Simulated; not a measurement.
Li5Al at 3 levels of theory: results, times and hardware

Li5Al has 6 atoms, and is taken here as neutral and with spin multiplicity 3, which need not be its ground state. A run at the PBE0-D4/def2-TZVP level (107 basis functions) took 2.1 s, on 4 threads of an Arm Neoverse V2.

Neighbour distances: Li–Al 2.55 to 2.62 Å. Single points, run with an electronic-structure code. Settings: def2-TZVP (107 functions); unrestricted; no search from other starts. Each run used 4 threads of an Arm Neoverse V2.

Method     Energy (hartree)  Wall time  Notes
PBE-D4     −279.76416        1.4 s      started from an earlier run
r²SCAN-D4  −279.95608        3.4 s      started from an earlier run
PBE0-D4    −279.80280        2.1 s

No ratio to PBE-D4 is drawn for r²SCAN-D4 or PBE0-D4, because of different settings or a start from an earlier run.

The PBE0-D4 run was launched with:
    dft run in.yaml --threads 4 --pin off --events-out ev --progress --plain --max-ram 3916MiB

Each time is the wall time of a single run on a shared host, where other jobs can slow it. The program was a development build of December 2026, and later builds may differ in speed. The results hold for the settings shown, and need not be converged.
